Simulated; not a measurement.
GeSO3: results and run times by method

GeSO3 has 5 atoms, and is taken here as neutral and with spin multiplicity 1. A run at the MP2/def2-SVP level (92 basis functions) needed 3.3 s, on 1 thread of an Intel Xeon at 2.7 GHz. Every run below took under a minute.

Neighbour distances: Ge–S 2.29 Å, Ge–O 1.81 Å, S–O 1.70 Å, O–O 1.37 to 1.42 Å. Single points, computed with an electronic-structure code. Hardware for each run: 1 thread of an Intel Xeon at 2.7 GHz.

Method            Basis                       Energy (hartree)  Correlation energy (hartree)  Wall time  Notes
B97M-V            def2-TZVPD (220 functions)  −2700.26303       –                             19 s
HF                def2-TZVPD (220 functions)  −2697.39958       –                             6.9 s
B3LYP-D3(BJ)-ATM  def2-TZVPD (220 functions)  −2700.89297       –                             10 s
r²SCAN0-D4        def2-TZVPD (220 functions)  −2700.60674       –                             14 s
MP2               def2-SVP (92 functions)     −2697.58608       −0.88979                      3.3 s      17 frozen orbitals

At the same numerical settings on the same kind of machine, B3LYP-D3(BJ)-ATM/def2-TZVPD took about 0.55 times as long as B97M-V/def2-TZVPD. A ratio under one can come from fewer iterations or a quieter host. No ratio to B97M-V/def2-TZVPD is drawn for MP2/def2-SVP, since the runs differ in settings.

The MP2/def2-SVP run was launched with:
    dft run in.yaml --threads 1 --pin off --max-ram 2610MiB --events-out events.jsonl --progress --plain --runs-dir runs

Times are wall-clock times, each measured once on a host shared with other jobs, which makes it rough. The times of the program are those of a development build of December 2026. Unless noted, its times include a search for a lower state from other starts. The results hold for the settings shown, and need not be converged.
